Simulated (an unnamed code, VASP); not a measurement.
What PBE and HSE06 cost for In3Sb

The system is a crystal of composition In3Sb. A run at the HSE06 level (4 atoms, 4×4×4 k mesh) finished in 88 s in the unnamed code, on 1 thread of an Intel Xeon at 2.7 GHz.

Cell: 4 atoms, space group Pm-3m, edges of 4.837 Å, angles of 90°, 28.29 Å³ per atom. Single points with forces and stress, computed with the unnamed code. Settings: a 4×4×4 k mesh; no spin polarisation.

Method  Basis        Gap (eV)  Pressure (GPa)  Wall time  Hardware
PBE     PAW, 420 eV  none      −0.5            1.9 s      1 thread, Intel Xeon Platinum 8375C (Ice Lake)
PBEsol  PAW, 420 eV  none      −3.2            2.8 s      1 thread, Intel Xeon at 2.7 GHz
r²SCAN  PAW, 500 eV  none      −1.9            15 s       1 thread, Intel Xeon at 2.5 GHz (Skylake/Cascade Lake)
HSE06   PAW, 420 eV  none      −1.8            88 s       1 thread, Intel Xeon at 2.7 GHz

With matching settings and hardware, HSE06 took about 31 times as long as PBEsol. No ratio to PBEsol is drawn for r²SCAN, since the runs differ in hardware and settings.

The starting cell is the same as above. Relaxations of cell and atoms, computed with VASP 6.6.1. Settings: plane waves to 600 eV with PAW (In_d, Sb); no spin polarisation.

Method  k mesh    Relaxed volume (Å³/atom)  Gap (eV)
PBEsol  10×10×10  26.40                     none
r²SCAN  9×9×9     27.26                     none

The HSE06 run was launched with:
    dft run input.yaml --threads 1 --pin off --max-ram 2560MiB --backend cpu --events-out ev --progress --plain --runs-dir out

Each time is the wall time of a single run on a host shared with other jobs, which makes it rough. The unnamed code was a development build of December 2026, and later builds may differ in speed. Results belong to these settings; their convergence is not shown here.
